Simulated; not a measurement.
Si30H34: results and run times by method

Si30H34 has 64 atoms, and is taken here as neutral and with spin multiplicity 3, which need not be its ground state. A run at the PBE0-D4/def2-SVP level (710 basis functions) needed 40 s, on one NVIDIA H100 GPU and 4 threads of an AMD EPYC 7R13 (Zen 3). Every run below took under a minute.

Neighbour distances: Si–Si 2.35 to 2.37 Å, Si–H 1.51 Å. Single points, run with an electronic-structure code. Settings: def2-SVP (710 functions); unrestricted; no search from other starts; density fitting. Each one ran with one NVIDIA H100 GPU and 4 threads of an AMD EPYC 7R13 (Zen 3).

Method   Energy (hartree)  Wall time  Notes
PBE-D4   −8698.57407       30 s       started from an earlier run
PBE0-D4  −8699.43062       40 s

No cost ratio is given, since the runs differ in settings.

The PBE0-D4 run was launched with:
    dft run in.yaml --threads 4 --pin off --events-out ev --progress --plain --max-ram 46080MiB --backend cuda --devices 0, --max-vram 37GiB

Each time is the wall time of a single run on a host shared with other jobs, which makes it rough. Other jobs may have used the GPU too. The program was a development build of December 2026, and later builds may differ in speed. The results hold for the settings shown, and need not be converged.
